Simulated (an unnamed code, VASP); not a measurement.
# How long does r²SCAN take for ZrHgCl6?

The system is a crystal of composition ZrHgCl6. A relaxation of cell and atoms at the r²SCAN+rVV10 level (8 atoms, 4×4×4 k mesh) needed 76 s in the unnamed code, on 4 threads of an Arm Neoverse N1.

Starting cell: 8 atoms, space group R-3, edges of 6.859 Å, angles of 55°, 25.23 Å³ per atom. Relaxation of cell and atoms, computed with the unnamed code. Further output: fields on a grid. Settings: plane waves to 500 eV with PAW; a 4×4×4 k mesh; no spin polarisation. r²SCAN+rVV10 took 76 s on 4 threads of an Arm Neoverse N1. Result: relaxed volume 25.03 Å³/atom, gap 2.44 eV.

Starting cell: 8 atoms, space group P1, edges of 6.813, 6.836 and 6.923 Å, angles of 55.4°, 54.2° and 54.4°, 24.94 Å³ per atom. Relaxation of cell and atoms, run with VASP 6.6.1. Settings: plane waves to 500 eV with PAW (Cl, Hg, Zr_sv); a 4×4×4 k mesh; no spin polarisation; PBEsol. Result: relaxed volume 25.20 Å³/atom, gap 2.00 eV.

The r²SCAN+rVV10 run was launched with `dft run input.yaml --threads 4 --pin off --max-ram 4608MiB --backend cpu --events-out ev --progress --plain --runs-dir out`.

Times are wall-clock times, each measured once on a shared host, where other jobs can slow it. The unnamed code was a development build of December 2026, and later builds may differ in speed. Gaps are read on the k mesh, which can miss the band edges. Results belong to these settings; their convergence is not shown here.
